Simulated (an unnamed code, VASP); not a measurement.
# How long does r²SCAN take for TiH?

The system is a crystal of composition TiH. A relaxation of cell and atoms at the r²SCAN level (2 atoms, 24×24×20 k mesh) took 23 min in VASP, with 1 MPI rank on an AMD EPYC (Zen 5).

Starting cell: 2 atoms, space group P-6m2, edges of 2.817, 2.817 and 2.747 Å, angles of 90°, 90° and 120°, 9.44 Å³ per atom. Relaxation of cell and atoms, computed with VASP 6.6.1. Settings: plane waves to 600 eV with PAW (H, Ti_sv); a 24×24×20 k mesh; no spin polarisation. r²SCAN took 23 min with 1 MPI rank on an AMD EPYC (Zen 5). Result: relaxed volume 9.37 Å³/atom, no gap.

The time of r²SCAN includes a first step with PBE, which took 71 s.

Starting cell: 2 atoms, space group P-6m2, edges of 2.434, 2.434 and 3.873 Å, angles of 90°, 90° and 120°, 9.94 Å³ per atom. Relaxation of cell and atoms, run with the unnamed code. Settings: plane waves to 420 eV with PAW; a 9×9×5 k mesh; no spin polarisation. Result: relaxed volume 9.46 Å³/atom, no gap.

Each step of the r²SCAN run was launched with `mpirun -np 1 vasp_std > vasp.out`.

Each time is the wall time of a single run on a shared host, where other jobs can slow it. Results belong to these settings; their convergence is not shown here.
